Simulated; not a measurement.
# The cost of calculations on C2H9AlOSi

C2H9AlOSi has 14 atoms, and is taken here as neutral and with spin multiplicity 1. A run at the CCSD(T)/def2-SVP level (123 basis functions) finished in 23 s, on 2 threads of an AMD EPYC 7R43 (Zen 3). Every run below took under a minute.

Neighbour distances include: Al–O 1.99 Å, Si–C 1.88 Å, Al–C 1.96 to 1.97 Å, C–O 1.52 Å. Single points, run with an electronic-structure code. Each one ran with 2 threads of an AMD EPYC 7R43 (Zen 3).

| Method | Basis | Energy (hartree) | Correlation energy (hartree) | Wall time | Notes |
| --- | --- | --- | --- | --- | --- |
| MP2 | def2-TZVPP (303 functions) | −687.56308 | −0.80418 | 14 s | 13 frozen orbitals |
| CCSD(T) | def2-SVP (123 functions) | −687.11812 | −0.72811 | 23 s | 13 frozen orbitals |

No ratio is drawn from the two times, since the runs differ in settings.

Another geometry was used too. Neighbour distances include: Al–O 1.84 Å, Si–C 1.90 Å, Al–C 1.99 to 2.00 Å, C–O 1.51 Å. Single point, run with an electronic-structure code. Settings: def2-SVP (123 functions); no search from other starts. r²SCAN-D4 took 4.5 s on 2 threads of an AMD EPYC 7R43 (Zen 3). Result: energy −688.32289 hartree, HOMO–LUMO gap 6.37 eV.

The CCSD(T)/def2-SVP run was launched with `dft run input.yaml --threads 2 --pin off --max-ram 5220MiB --events-out events.jsonl --progress --plain --runs-dir runs`.

Each time is the wall time of a single run on a host shared with other jobs, which makes it rough. The times of the program are those of a development build of December 2026. Unless noted, its times include a search for a lower state from other starts. Results belong to these settings; their convergence is not shown here.
